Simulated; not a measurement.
How long does HSE06 take for LiIn15P15?

The system is a supercell of composition LiIn15P15 with a charge of +1 per cell. A run at the HSE06 level (31 atoms, 1×1×1 shifted k mesh) took 15 s, on one NVIDIA H100 GPU and 2 threads of an AMD EPYC 7R13 (Zen 3), building on an earlier run. Every run below took under a minute.

Cell: 31 atoms, edges of 10.233 Å, angles of 109.5°, 26.61 Å³ per atom. Single points with forces, run with an electronic-structure code. Settings: a 1×1×1 shifted k mesh; no spin polarisation. Each one ran with one NVIDIA H100 GPU and 2 threads of an AMD EPYC 7R13 (Zen 3).

Method  Basis                         Gap (eV)  Largest force (eV/Å)  Wall time  Notes
PBE     PAW (an earlier set), 420 eV  1.28      0.025                 8.0 s      started from an earlier run; also populations and analysis of states
r²SCAN  PAW (an earlier set), 500 eV  1.43      0.193                 7.7 s
HSE06   PAW (an earlier set), 420 eV  –         0.202                 15 s       started from an earlier run; also populations and analysis of states

No ratio to PBE is drawn for r²SCAN or HSE06, because of different settings or a start from an earlier run. At one k point in this cell, the results of HSE06 may be off.

Each time is the wall time of a single run on a host shared with other jobs, which makes it rough. Other jobs may have used the GPU too. The program was a development build of December 2026, and later builds may differ in speed. Gaps lie between the cell's highest filled and lowest empty level on the k mesh. The 1×1×1 mesh is coarse, and a denser one would cost more. Results belong to these settings; their convergence is not shown here.
